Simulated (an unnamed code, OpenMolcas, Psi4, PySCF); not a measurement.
# BCl at 21 levels of theory: results, times and hardware

BCl has 2 atoms, and is taken here with a charge of +1 and with spin multiplicity 2. A run at the CCSD(T)/def2-QZVPP level (127 basis functions) needed 3.8 s in the unnamed code, on 4 threads of an Arm Neoverse V2.

Neighbour distances: B–Cl 1.60 Å. The geometry need not be a minimum. Single points, run with the unnamed code.

| Method | Basis | Energy (hartree) | Correlation energy (hartree) | Wall time | Hardware | Notes |
| --- | --- | --- | --- | --- | --- | --- |
| PBE | 6-31G (22 functions) | −484.33479 | – | 0.76 s | 1 thread, AMD EPYC 7R43 (Zen 3) | unrestricted |
| revPBE | 6-31G (22 functions) | −484.47825 | – | 0.73 s | 1 thread, AMD EPYC 7R43 (Zen 3) | unrestricted |
| r²SCAN | 6-31G (22 functions) | −484.51683 | – | 1.8 s | 1 thread, AMD EPYC 7R43 (Zen 3) | unrestricted |
| HF | 6-31G (22 functions) | −483.73225 | – | 0.21 s | 1 thread, AMD EPYC 7R43 (Zen 3) | unrestricted |
| HSE06 | 6-31G (22 functions) | −484.36236 | – | 1.2 s | 1 thread, AMD EPYC 7R43 (Zen 3) | unrestricted |
| PBE0 | 6-31G (22 functions) | −484.37136 | – | 0.95 s | 1 thread, AMD EPYC 7R43 (Zen 3) | unrestricted |
| ωB97M-V | 6-31G (22 functions) | −484.52574 | – | 3.5 s | 1 thread, AMD EPYC 7R43 (Zen 3) | unrestricted |
| B2PLYP | 6-31G (22 functions) | −484.35589 | – | 1.1 s | 1 thread, AMD EPYC 7R43 (Zen 3) | 6 frozen orbitals; unrestricted |
| MP2 | cc-pVDZ (32 functions) | −483.98438 | −0.17280 | 0.27 s | 1 thread, Arm Neoverse V2 | 6 frozen orbitals; unrestricted; also forces |
| RPA@PBE | 6-31G (22 functions) | −483.86554 | −0.14903 | 1.2 s | 1 thread, AMD EPYC 7R43 (Zen 3) | 6 frozen orbitals; unrestricted |
| MRCISD+Q(3,3) | 6-31G (22 functions) | −483.82347 | – | 1.6 s | 1 thread, AMD EPYC 7R43 (Zen 3) | frozen core; restricted open-shell |
| CCSD(T) | 6-31G (22 functions) | −483.82455 | −0.09229 | 0.64 s | 1 thread, AMD EPYC 7R43 (Zen 3) | 6 frozen orbitals; unrestricted |
| CCSD(T) | def2-QZVPP (127 functions) | −484.12357 | −0.28220 | 3.8 s | 4 threads, Arm Neoverse V2 | 6 frozen orbitals; unrestricted |
| CCSDT | 6-31G (22 functions) | −483.82558 | −0.09334 | 6.0 s | 1 thread, AMD EPYC 7R43 (Zen 3) | 6 frozen orbitals; unrestricted; density fitting; also forces |
| CCSDT(Q) | 6-31G (22 functions) | −483.82539 | −0.09313 | 5.5 s | 1 thread, AMD EPYC 7R43 (Zen 3) | 6 frozen orbitals; unrestricted |
| CCSDTQ | 6-31G (22 functions) | −483.82531 | −0.09305 | 69 s | 1 thread, AMD EPYC 7R43 (Zen 3) | 6 frozen orbitals; unrestricted |
| full CI | 6-31G (22 functions) | −483.82518 | – | 26 s | 1 thread, AMD EPYC 7R43 (Zen 3) | 6 frozen orbitals; restricted open-shell |

No ratio to PBE/6-31G is drawn for the higher levels, because of different hardware or settings or searches for a lower state. CCSDTQ/6-31G lies 0.76 millihartree below CCSD(T)/6-31G.

Another geometry was used too. Neighbour distances: B–Cl 1.72 Å. Single points, computed with Psi4 1.11. Settings: def2-TZVPPD (88 functions); unrestricted. Hardware for each run: 1 thread of an Intel Xeon at 2.5 GHz (Skylake/Cascade Lake).

| Method | Energy (hartree) | Correlation energy (hartree) | Notes |
| --- | --- | --- | --- |
| PBE | −484.40961 | – |  |
| M06-L | −484.63257 | – |  |
| HF | −483.81807 | – |  |
| ωB97M-V | −484.60243 | – |  |
| DSD-PBEP86 | −484.26651 | – | 6 frozen orbitals; density fitting for correlation |
| MP2 | −484.04792 | −0.22985 | 6 frozen orbitals |
| MP3 | −484.06650 | −0.24844 | 6 frozen orbitals |
| CCSD(T) | −484.08255 | −0.26448 | 6 frozen orbitals |

MP2 gives 87 % of the correlation energy of CCSD(T).

Another geometry was used too. Neighbour distances: B–Cl 1.58 Å. Single points, run with PySCF 2.14.0. Settings: STO-6G (14 functions); unrestricted. Each one ran with 1 thread of an Arm Neoverse V1.

| Method | Energy (hartree) | Correlation energy (hartree) | Notes |
| --- | --- | --- | --- |
| PBE | −482.73554 | – |  |
| r²SCAN | −482.96240 | – |  |
| PBE0 | −482.80168 | – |  |
| B2PLYP | −482.78207 | – | 6 frozen orbitals |
| MP2 | −482.27143 | −0.04336 | 6 frozen orbitals |
| CISD | −482.28094 | −0.05287 | 6 frozen orbitals |
| CCSD(T) | −482.28532 | −0.05725 | 6 frozen orbitals |
| CCSDT | −482.28628 | −0.05820 | 6 frozen orbitals |

No ratio to PBE is drawn for the higher levels, because of a very short run. CCSDT lies 0.96 millihartree below CCSD(T).

Neighbour distances: B–Cl 1.72 Å. Single points, computed with OpenMolcas 26.06. Settings: def2-TZVPPD (88 functions). Each run used 1 thread of an Arm Neoverse V2.

| Method | Energy (hartree) | Notes |
| --- | --- | --- |
| PBE | −484.40961 | unrestricted |
| r²SCAN | −484.59216 | unrestricted |
| HF | −483.81807 | unrestricted |
| B3LYP | −484.65186 | unrestricted |
| CCSD(T) | −484.08246 | 6 frozen orbitals; restricted open-shell |

The CCSD(T)/def2-QZVPP run was launched with `dft run in.yaml --threads 4 --pin off --events-out ev --progress --plain --max-ram 9574MiB`.

Each time is the wall time of a single run on a shared host, where other jobs can slow it. The unnamed code was a development build of December 2026, and later builds may differ in speed. Unless noted, its times include a search for a lower state from other starts. Results belong to these settings; their convergence is not shown here.
